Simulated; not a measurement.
How long does CCSD(T) take for C3H6OS?

C3H6OS (SMILES C=C(O)CS) has 11 atoms, and is taken here as neutral and with spin multiplicity 1. A run at the CCSD(T)/def2-TZVPP level (250 basis functions) finished in 39 s, on 4 threads of an AMD EPYC 9B45 (Zen 5). Every run below took under a minute.

Neighbour distances include: C–S 1.82 Å, C–O 1.36 Å, C–C 1.33 to 1.49 Å, S–H 1.34 Å. Single points, computed with an electronic-structure code. Each one ran with 4 threads of an AMD EPYC 9B45 (Zen 5).

Method     Basis                       Energy (hartree)  Correlation energy (hartree)  HOMO–LUMO gap (eV)  Dipole (D)  Wall time  Notes
PBE-D4     def2-TZVPP (250 functions)  −591.01265        –                             4.66                1.92        0.95 s     also forces
r²SCAN-D4  def2-TZVPP (250 functions)  −591.27891        –                             5.14                1.97        1.5 s      also forces
PBE0-D4    def2-TZVPP (250 functions)  −591.05766        –                             6.89                –           1.1 s
ωB97M-V    def2-TZVPP (250 functions)  −591.31038        –                             11.08               1.88        3.4 s      also forces
ωB97X-V    def2-TZVPP (250 functions)  −591.29306        –                             11.46               –           2.5 s
B2PLYP     def2-TZVPP (250 functions)  −591.12777        –                             –                   –           2.0 s      9 frozen orbitals
MP2        def2-QZVPP (478 functions)  −590.55605        −0.97890                      –                   –           7.5 s      9 frozen orbitals
CCSD(T)    def2-TZVPP (250 functions)  −590.55296        −0.99592                      –                   –           39 s       9 frozen orbitals

With matching settings and hardware, B2PLYP/def2-TZVPP took about 1.9 times as long as PBE0-D4/def2-TZVPP, and CCSD(T)/def2-TZVPP about 37 times. No ratio to PBE0-D4/def2-TZVPP is drawn for MP2/def2-QZVPP, since the runs differ in settings.

The CCSD(T)/def2-TZVPP run was launched with:
    dft run in.yaml --threads 4 --pin off --events-out ev --progress --plain --max-ram 10444MiB

Each time is the wall time of a single run on a host shared with other jobs, which makes it rough. The program was a development build of December 2026, and later builds may differ in speed. Unless noted, its times include a search for a lower state from other starts. Results belong to these settings; their convergence is not shown here.
